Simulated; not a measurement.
# How long does r²SCAN take for Ti8Si16H?

The system is a supercell of composition Ti8Si16H. A run at the r²SCAN level (25 atoms, 5×3×3 k mesh) finished in 26 s, on 8 threads of an Intel Xeon Platinum 8259CL (Cascade Lake). Every run below took under a minute.

Cell: 25 atoms, edges of 5.950, 9.814 and 9.568 Å, angles of 75.7°, 53.1° and 51.2°, 13.61 Å³ per atom. Single points with forces, run with an electronic-structure code. Settings: a 5×3×3 k mesh; no spin polarisation. Each one ran with 8 threads of an Intel Xeon Platinum 8259CL (Cascade Lake).
- LDA (plane waves to 420 eV with PAW (an earlier set)): 11 s; no gap, largest force 0.078 eV/Å
- PBEsol (plane waves to 420 eV with PAW (an earlier set)): 11 s; no gap, largest force 0.039 eV/Å
- r²SCAN (plane waves to 500 eV with PAW (an earlier set)): 26 s; no gap, largest force 0.065 eV/Å

No ratio to LDA is drawn for r²SCAN, since the runs differ in settings.

The r²SCAN run was launched with `dft run input.yaml --threads 8 --pin off --max-ram 19783MiB --backend cpu --events-out ev --progress --plain --runs-dir out`.

Each time is the wall time of a single run on a shared host, where other jobs can slow it. The times of the program are those of a development build of December 2026. The results hold for the settings shown, and need not be converged.
